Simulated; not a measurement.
# The cost of calculations on B3H2

B3H2 has 5 atoms, and is taken here with a charge of +1 and with spin multiplicity 1. A run at the CCSD(T)/def2-TZVPP level (121 basis functions) needed 3.3 s, on 4 threads of an Arm Neoverse N1, building on an earlier run. Every run below took under ten seconds.

Neighbour distances: B–B 1.53 to 1.94 Å, B–H 1.18 Å. Single points, run with an electronic-structure code. Each one ran with 4 threads of an Arm Neoverse N1.
- PBE-D4 (def2-TZVP, 105 functions; no search from other starts; started from an earlier run): 0.90 s; energy −75.08648 hartree
- r²SCAN-D4 (def2-TZVP, 105 functions; no search from other starts; started from an earlier run): 1.6 s; energy −75.15894 hartree, HOMO–LUMO gap 0.34 eV
- PBE0-D4 (def2-TZVP, 105 functions): 0.85 s; energy −75.10686 hartree, HOMO–LUMO gap 2.08 eV
- CCSD(T) (def2-TZVPP, 121 functions; 3 frozen orbitals; no search from other starts; started from an earlier run): 3.3 s; energy −75.01523 hartree, correlation energy −0.28021 hartree

No ratio to PBE-D4/def2-TZVP is drawn for r²SCAN-D4/def2-TZVP, PBE0-D4/def2-TZVP or CCSD(T)/def2-TZVPP, because of different settings or a start from an earlier run.

The CCSD(T)/def2-TZVPP run was launched with `dft run in.yaml --threads 4 --pin off --events-out ev --progress --plain --max-ram 3916MiB`.

Times are wall-clock times, each measured once on a shared host, where other jobs can slow it. The program was a development build of December 2026, and later builds may differ in speed. Unless noted, its times include a search for a lower state from other starts. Results belong to these settings; their convergence is not shown here.
